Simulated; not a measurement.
The cost of calculations on C4H8Na

C4H8Na has 13 atoms, and is taken here with a charge of +1 and with spin multiplicity 1. A run at the r²SCAN-D4/def2-SVP level (111 basis functions) needed 4.5 s, on 2 threads of an Intel Xeon at 2.5 GHz (Skylake/Cascade Lake). Every run below took under ten seconds.

Neighbour distances: Na–C 2.54 to 2.76 Å, C–C 1.49 to 1.51 Å, Na–H 2.30 Å, C–H 1.08 to 1.10 Å. Single points, computed with an electronic-structure code. Each run used 2 threads of an Intel Xeon at 2.5 GHz (Skylake/Cascade Lake).

Method     Basis                     Energy (hartree)  Wall time  Notes
r²SCAN-D4  def2-SVP (111 functions)  −319.01784        4.5 s      no search from other starts
HF         STO-3G (37 functions)     −314.05244        0.58 s

No cost ratio is given, since the runs differ in settings.

The r²SCAN-D4/def2-SVP run was launched with:
    dft run input.yaml --threads 2 --pin off --max-ram 4350MiB --events-out events.jsonl --progress --plain --runs-dir runs

Times are wall-clock times, each measured once on a host shared with other jobs, which makes it rough. The times of the program are those of a development build of December 2026. Unless noted, its times include a search for a lower state from other starts. Results belong to these settings; their convergence is not shown here.
